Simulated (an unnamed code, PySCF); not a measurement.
# What r²SCAN and CCSD(T) cost for C4H11NSSi

C4H11NSSi (SMILES C=CC(C)N[SiH2]S) has 18 atoms, and is taken here as neutral and with spin multiplicity 1. A run at the CCSD(T)/def2-SVP level (161 basis functions) took 42 s in the unnamed code, on 4 threads of an Arm Neoverse V2.

Neighbour distances include: Si–S 2.18 Å, Si–N 1.73 Å, C–N 1.46 Å, C–C 1.34 to 1.54 Å. Single points, computed with the unnamed code. Hardware for each run: 4 threads of an Arm Neoverse V2.
- MP2 (def2-TZVPP, 393 functions; 15 frozen orbitals): 12 s; energy −900.11372 hartree, correlation energy −1.18762 hartree
- CCSD(T) (def2-SVP, 161 functions; 15 frozen orbitals): 42 s; energy −899.52211 hartree, correlation energy −1.07386 hartree

No ratio is drawn from the two times, since the runs differ in settings.

Another geometry was used too. Neighbour distances include: Si–S 2.15 Å, Si–N 1.71 Å, C–N 1.45 Å, C–C 1.32 to 1.53 Å. NMR calculation with field gradients, computed with PySCF 2.14.0 (with in-house routines). Settings: pcSseg-1 (188 functions); density fitting; PBE0. Result: mean C shielding 98.1 ppm, mean H shielding 28.64 ppm, HOMO–LUMO gap 7.16 eV.

Neighbour distances include: Si–S 2.15 Å, Si–N 1.71 Å, C–N 1.45 Å, C–C 1.32 to 1.53 Å. Single point, computed with the unnamed code. Settings: def2-SVP (161 functions); no search from other starts. r²SCAN-D4 took 2.6 s on 4 threads of an Arm Neoverse V2. Result: energy −900.94651 hartree.

The CCSD(T)/def2-SVP run was launched with `dft run input.yaml --threads 4 --pin off --max-ram 7830MiB --events-out events.jsonl --progress --plain --runs-dir runs`.

Times are wall-clock times, each measured once on a shared host, where other jobs can slow it. The unnamed code was a development build of December 2026, and later builds may differ in speed. Unless noted, its times include a search for a lower state from other starts. The results hold for the settings shown, and need not be converged.
